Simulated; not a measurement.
# C4H5NO2 at 3 levels of theory: results, times and hardware

C4H5NO2 (SMILES Nc1ccoc1O) has 12 atoms, and is taken here as neutral and with spin multiplicity 1. A run at the CCSD(T)/def2-SVP level (123 basis functions) finished in 18 s, on 2 threads of an Intel Xeon Platinum 8488C (Sapphire Rapids).

Neighbour distances include: C–O 1.35 to 1.36 Å, C–N 1.40 Å, C–C 1.37 to 1.44 Å, O–H 0.97 Å. Single points, computed with an electronic-structure code. Each run used 2 threads of an Intel Xeon Platinum 8488C (Sapphire Rapids).

| Method | Basis | Energy (hartree) | Correlation energy (hartree) | Wall time | Notes |
| --- | --- | --- | --- | --- | --- |
| MP2 | def2-TZVPP (287 functions) | −359.96498 | −1.30932 | 9.0 s | 7 frozen orbitals |
| CCSD(T) | def2-SVP (123 functions) | −359.36329 | −1.12598 | 18 s | 7 frozen orbitals |

No cost ratio is given, since the runs differ in settings.

Another geometry was used too. Neighbour distances include: C–O 1.35 to 1.36 Å, C–N 1.39 Å, C–C 1.36 to 1.43 Å, O–H 0.96 Å. Single point, computed with an electronic-structure code. Settings: def2-SVP (123 functions); no search from other starts. r²SCAN-D4 took 1.4 s on 2 threads of an Intel Xeon Platinum 8488C (Sapphire Rapids). Result: energy −360.13569 hartree, HOMO–LUMO gap 4.27 eV.

The CCSD(T)/def2-SVP run was launched with `dft run input.yaml --threads 2 --pin off --max-ram 5220MiB --events-out events.jsonl --progress --plain --runs-dir runs`.

Each time is the wall time of a single run on a host shared with other jobs, which makes it rough. The times of the program are those of a development build of December 2026. Unless noted, its times include a search for a lower state from other starts. The results hold for the settings shown, and need not be converged.
